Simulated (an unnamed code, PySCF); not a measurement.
What PBE and CCSD(T) cost for CH4NZn

CH4NZn has 7 atoms, and is taken here with a charge of +1 and with spin multiplicity 1. A run at the CCSD(T)/def2-TZVPP level (182 basis functions) finished in 68 s in the unnamed code, on 2 threads of an Arm Neoverse V1.

Neighbour distances: Zn–N 1.87 Å, C–N 1.45 Å, N–H 1.02 Å, C–H 1.09 to 1.10 Å. Single points, run with the unnamed code. Settings: def2-TZVPP (182 functions). Each one ran with 2 threads of an Arm Neoverse V1.

Method     Energy (hartree)  Correlation energy (hartree)  HOMO–LUMO gap (eV)  Wall time  Notes
PBE-D4     −1873.99030       –                             –                   3.0 s
r²SCAN-D4  −1874.29822       –                             –                   6.5 s
B3LYP-D4   −1874.43274       –                             –                   3.2 s
PBE0-D4    −1874.01063       –                             3.00                3.4 s
ωB97M-V    −1874.22140       –                             –                   11 s
CCSD(T)    −1873.05621       −0.87963                      –                   68 s       11 frozen orbitals

At the same numerical settings on the same kind of machine, r²SCAN-D4 took about 2.2 times as long as PBE-D4, ωB97M-V about 3.7 times and CCSD(T) about 23 times.

Another geometry was used too. Neighbour distances: Zn–N 1.87 Å, C–N 1.45 Å, N–H 1.03 Å, C–H 1.10 to 1.11 Å. Single points, computed with PySCF 2.14.0 (with in-house routines). Settings: ma-def2-TZVP (146 functions); density fitting. Each run used 1 thread of an Arm Neoverse V2.

Method       Energy (hartree)  HOMO–LUMO gap (eV)
BLYP-D3(BJ)  −1874.43406       1.05
HF           −1872.17382       8.08
PBE0-D3(BJ)  −1874.00850       2.86

No ratio to BLYP-D3(BJ) is drawn for PBE0-D3(BJ), because of possibly different loads on the hosts.

The CCSD(T)/def2-TZVPP run was launched with:
    dft run in.yaml --threads 2 --pin off --events-out ev --progress --plain --max-ram 4352MiB

Each time is the wall time of a single run on a shared host, where other jobs can slow it. The unnamed code was a development build of December 2026, and later builds may differ in speed. Unless noted, its times include a search for a lower state from other starts. The results hold for the settings shown, and need not be converged.
